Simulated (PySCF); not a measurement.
Timings for Bi2OF8: r²SCAN, B3LYP and more

Bi2OF8 has 11 atoms, and is taken here as neutral and with spin multiplicity 1. A run at the B3LYP level (178 basis functions) needed 12 s in PySCF, on 4 threads of an Arm Neoverse V2, building on an earlier run. Every run below took under a minute.

Neighbour distances: Bi–F 2.03 to 2.04 Å, Bi–O 2.12 Å. Single points with forces, run with PySCF 2.14.0. Settings: Bi def2-SVP with ECP60, O def2-SVP, F def2-SVP (178 functions); density fitting; started from an earlier run. Each one ran with 4 threads of an Arm Neoverse V2.

Method  Energy (hartree)  HOMO–LUMO gap (eV)  Dipole (D)  Wall time
r²SCAN  −1302.27883       2.33                0.03        14 s
B3LYP   −1302.54627       3.75                0.00        12 s
PBE0    −1301.56848       4.23                0.03        13 s
ωB97X   −1302.28269       8.48                0.11        17 s

No ratio to r²SCAN is drawn for B3LYP, PBE0 or ωB97X, because of a start from an earlier run.

The B3LYP run was launched with:
    OMP_NUM_THREADS=4 python run.py

Each time is the wall time of a single run on a shared host, where other jobs can slow it. Results belong to these settings; their convergence is not shown here.
